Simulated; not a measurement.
# Timings for TiAl31P32: PBE, HSE06 and more

The system is a supercell of composition TiAl31P32. A run at the HSE06 level (64 atoms, 1×1×1 shifted k mesh) needed 24 s, on one NVIDIA GB200 GPU and 8 threads of an Arm Neoverse V2. Every run below took under five minutes.

Cell: 64 atoms, edges of 10.940 Å, angles of 90°, 20.46 Å³ per atom. Single points with forces, populations and analysis of states, run with an electronic-structure code. Settings: a 1×1×1 shifted k mesh; spin-polarised; symmetry off.

| Method | Basis | Gap (eV) | Largest force (eV/Å) | Net moment (μB) | Wall time | Hardware |
| --- | --- | --- | --- | --- | --- | --- |
| LDA | PAW, 420 eV | none | 0.130 | 1.00 | 11 s | 1 × NVIDIA H100 + 2 threads, AMD EPYC 7R13 (Zen 3) |
| PBE | PAW, 420 eV | 0.16 | 0.126 | 1.00 | 14 s | 1 × NVIDIA H100 + 2 threads, AMD EPYC 7R13 (Zen 3) |
| r²SCAN | PAW, 500 eV | 0.58 | 0.290 | 1.00 | 8.4 s | 1 × NVIDIA GB200 + 8 threads, Arm Neoverse V2 |
| HSE06 | PAW, 420 eV | – | 0.385 | – | 24 s | 1 × NVIDIA GB200 + 8 threads, Arm Neoverse V2 |
| PBE0 | PAW, 420 eV | – | 0.391 | – | 2.0 min | 1 × NVIDIA H100 + 2 threads, AMD EPYC 7R13 (Zen 3) |

No ratio to PBE is drawn for r²SCAN, HSE06 or PBE0, because of different hardware or settings or searches for a lower state. At one k point in this cell, the results of HSE06 and PBE0 may be off.

The HSE06 run was launched with `dft run in.yaml --threads 8 --pin off --max-ram 118750MiB --runs-dir r --events-out ev --progress --plain --backend cuda --devices 0, --max-vram 170GiB`.

Times are wall-clock times, each measured once on a shared host, where other jobs can slow it. Other jobs may have used the GPU too. The times of the program are those of a development build of December 2026. With spin, its times can include a search for a lower state. Gaps lie between the cell's highest filled and lowest empty level on the k mesh. The 1×1×1 mesh is coarse, and a denser one would cost more. The results hold for the settings shown, and need not be converged.
